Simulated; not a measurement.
# Timings for GaNHCl: PBE, CCSDT(Q) and more

GaNHCl has 4 atoms, and is taken here as neutral and with spin multiplicity 3, which need not be its ground state. A run at the CCSDT(Q)/cc-pVDZ level (64 basis functions) finished in 75 s, on 1 thread of an Arm Neoverse V2. Every run below took under five minutes.

Neighbour distances: Ga–Cl 2.17 Å, Ga–N 1.94 Å, N–H 1.03 Å. Single points, computed with an electronic-structure code. Settings: cc-pVDZ (64 functions); unrestricted. Hardware for each run: 1 thread of an Arm Neoverse V2.

| Method | Energy (hartree) | Correlation energy (hartree) | Dipole (D) | Wall time | Notes |
| --- | --- | --- | --- | --- | --- |
| PBE | −2439.80067 | – | – | 3.7 s |  |
| r²SCAN | −2440.27833 | – | 3.09 | 6.0 s | also forces |
| HF | −2437.75775 | – | – | 1.9 s |  |
| B3LYP | −2440.41096 | – | – | 3.0 s |  |
| CAM-B3LYP | −2440.44958 | – | – | 3.6 s |  |
| ωB97M-V | −2440.20022 | – | 3.18 | 15 s | also forces |
| B2PLYP | −2439.73066 | – | – | 4.0 s | 20 frozen orbitals |
| MP2 | −2438.08236 | −0.32460 | – | 3.6 s | 15 frozen orbitals |
| RPA@PBE | −2438.24884 | −0.53589 | – | 7.0 s | 20 frozen orbitals |
| CCSD(T) | −2438.10746 | −0.34971 | – | 14 s | 20 frozen orbitals; also forces |
| CCSDT(Q) | −2438.10956 | −0.35180 | – | 75 s | 20 frozen orbitals |

No ratio to PBE is drawn for the higher levels, because of different settings or searches for a lower state. CCSDT(Q) lies 2.10 millihartree below CCSD(T).

The CCSDT(Q) run was launched with `dft run in.yaml --threads 1 --pin off --events-out ev --progress --plain --max-ram 2393MiB`.

Times are wall-clock times, each measured once on a shared host, where other jobs can slow it. The program was a development build of December 2026, and later builds may differ in speed. Unless noted, its times include a search for a lower state from other starts. Results belong to these settings; their convergence is not shown here.
